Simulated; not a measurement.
# C2H6S2Si: results and run times by method

C2H6S2Si (SMILES CC1(S)[SiH2]S1) has 11 atoms, and is taken here as neutral and with spin multiplicity 1. A run at the CCSD(T)/def2-TZVPP level (272 basis functions) needed 2.6 min, on 4 threads of an Arm Neoverse V2. Every run below took under five minutes.

Neighbour distances include: Si–S 2.08 Å, C–S 1.78 to 1.89 Å, Si–C 1.86 Å, C–C 1.51 Å. Single points, run with an electronic-structure code. Each run used 4 threads of an Arm Neoverse V2.

| Method | Basis | Energy (hartree) | Correlation energy (hartree) | HOMO–LUMO gap (eV) | Dipole (D) | Wall time | Notes |
| --- | --- | --- | --- | --- | --- | --- | --- |
| PBE-D4 | def2-TZVPP (272 functions) | −1165.17217 | – | 4.14 | 1.37 | 3.0 s | also forces |
| r²SCAN-D4 | def2-TZVPP (272 functions) | −1165.63517 | – | 4.66 | 1.48 | 6.0 s | also forces |
| PBE0-D4 | def2-TZVPP (272 functions) | −1165.27538 | – | 6.15 | – | 3.8 s |  |
| ωB97M-V | def2-TZVPP (272 functions) | −1165.65271 | – | 10.05 | 1.46 | 14 s | also forces |
| ωB97X-V | def2-TZVPP (272 functions) | −1165.57226 | – | 10.48 | – | 9.5 s |  |
| B2PLYP | def2-TZVPP (272 functions) | −1165.30779 | – | – | – | 6.5 s | 17 frozen orbitals |
| MP2 | def2-QZVPP (504 functions) | −1164.19079 | −0.88082 | – | – | 25 s | 17 frozen orbitals |
| CCSD(T) | def2-TZVPP (272 functions) | −1164.19169 | −0.91671 | – | – | 2.6 min | 17 frozen orbitals |

With matching settings and hardware, r²SCAN-D4/def2-TZVPP took about 2.0 times as long as PBE-D4/def2-TZVPP, and ωB97M-V/def2-TZVPP about 4.6 times. No ratio to PBE-D4/def2-TZVPP is drawn for the other higher levels, since the runs differ in settings.

The CCSD(T)/def2-TZVPP run was launched with `dft run in.yaml --threads 4 --pin off --events-out ev --progress --plain --max-ram 10444MiB`.

Times are wall-clock times, each measured once on a host shared with other jobs, which makes it rough. The program was a development build of December 2026, and later builds may differ in speed. Unless noted, its times include a search for a lower state from other starts. The results hold for the settings shown, and need not be converged.
